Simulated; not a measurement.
# TaHCl4F2 at 2 levels of theory: results, times and hardware

TaHCl4F2 has 8 atoms, and is taken here as neutral and with spin multiplicity 1. A geometry optimisation at the B3LYP-D4/def2-SVP level (137 basis functions) needed 19 s, on 4 threads of an Arm Neoverse V2. Every run below took under a minute.

Neighbour distances at the start: Ta–Cl 2.27 to 2.31 Å, Ta–F 1.88 to 1.92 Å, Cl–H 1.33 Å. No bond of normal length joins TaCl3F2 and HCl, which come within 2.12 Å. Geometry optimisation, run with an electronic-structure code. Settings: def2-SVP (137 functions); core potential. B3LYP-D4 took 19 s on 4 threads of an Arm Neoverse V2. Result: energy −2097.78839 hartree, dipole 1.44 D.

Neighbour distances at the start: Ta–Cl 2.26 to 2.31 Å, Ta–F 1.84 to 1.91 Å, Cl–H 1.34 Å. No bond of normal length joins TaCl3F2 and HCl, which come within 2.12 Å. Geometry optimisation, computed with an electronic-structure code. Settings: def2-SVP (137 functions); core potential. LDA took 19 s on 4 threads of an Arm Neoverse V2. Result: energy −2090.39010 hartree, dipole 2.71 D.

The B3LYP-D4 run was launched with `dft run input.yaml --threads 4 --pin off --max-ram 5120MiB --backend cpu --events-out ev --progress --plain --runs-dir out`.

Each time is the wall time of a single run on a shared host, where other jobs can slow it. The times of the program are those of a development build of December 2026. Unless noted, its times include a search for a lower state from other starts. The results hold for the settings shown, and need not be converged.
